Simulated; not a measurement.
How long does r²SCAN take for Ca2As?

The system is a crystal of composition Ca2As. A relaxation of cell and atoms at the r²SCAN level (6 atoms, 8×8×8 k mesh) finished in 3.0 min, on 2 threads of an Arm Neoverse V1.

Starting cell: 6 atoms, space group I4/mmm, edges of 8.441 Å, angles of 148.2°, 148.2° and 45.6°, 27.80 Å³ per atom. Relaxations of cell and atoms, computed with an electronic-structure code. Settings: no spin polarisation.

Method  Basis                         k mesh    Relaxed volume (Å³/atom)  Gap (eV)  Wall time  Hardware                                        Notes
PBE     PAW, 420 eV                   12×12×12  27.62                     none      5.1 min    1 thread, Intel Xeon Platinum 8375C (Ice Lake)  also fields on a grid
PBEsol  PAW, 420 eV                   6×6×6     26.67                     none      39 s       1 thread, AMD EPYC 7R32 (Zen 2)
r²SCAN  PAW (an earlier set), 500 eV  8×8×8     27.24                     0.02      3.0 min    2 threads, Arm Neoverse V1

No ratio to PBE is drawn for r²SCAN, since the runs differ in hardware and settings.

The r²SCAN run was launched with:
    dft run input.yaml --threads 2 --pin off --max-ram 5632MiB --backend cpu --events-out ev --progress --plain --runs-dir out

Each time is the wall time of a single run on a shared host, where other jobs can slow it. The program was a development build of December 2026, and later builds may differ in speed. Gaps are read on the k mesh, which can miss the band edges. The results hold for the settings shown, and need not be converged.
